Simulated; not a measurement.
# The cost of calculations on AlBPHF

AlBPHF (SMILES [F][AlH-]1[B+][P]1) has 5 atoms, and is taken here as neutral and with spin multiplicity 2. A run at the r²SCAN-D4/def2-SVP level (69 basis functions) needed 9.9 s, on 1 thread of an Intel Xeon at 2.5 GHz (Skylake/Cascade Lake). Every run below took under a minute.

Neighbour distances include: Al–P 2.48 Å, Al–F 1.66 Å, B–P 1.69 Å, Al–B 2.05 Å. Single points, run with an electronic-structure code. Settings: unrestricted. Hardware for each run: 1 thread of an Intel Xeon at 2.5 GHz (Skylake/Cascade Lake).

| Method | Basis | Energy (hartree) | Wall time | Notes |
| --- | --- | --- | --- | --- |
| r²SCAN-D4 | def2-SVP (69 functions) | −708.66088 | 9.9 s | no search from other starts |
| HF | STO-3G (29 functions) | −698.83577 | 3.9 s |  |

No ratio is drawn from the two times, since the runs differ in settings. ⟨S²⟩ of the unrestricted determinant reaches 1.31, against 0.75 for a pure spin state. A busy host probably lengthened the runs of r²SCAN-D4/def2-SVP and HF/STO-3G.

The r²SCAN-D4/def2-SVP run was launched with `dft run input.yaml --threads 1 --pin off --max-ram 2610MiB --events-out events.jsonl --progress --plain --runs-dir runs`.

Each time is the wall time of a single run on a host shared with other jobs, which makes it rough. The program was a development build of December 2026, and later builds may differ in speed. Unless noted, its times include a search for a lower state from other starts. The results hold for the settings shown, and need not be converged.
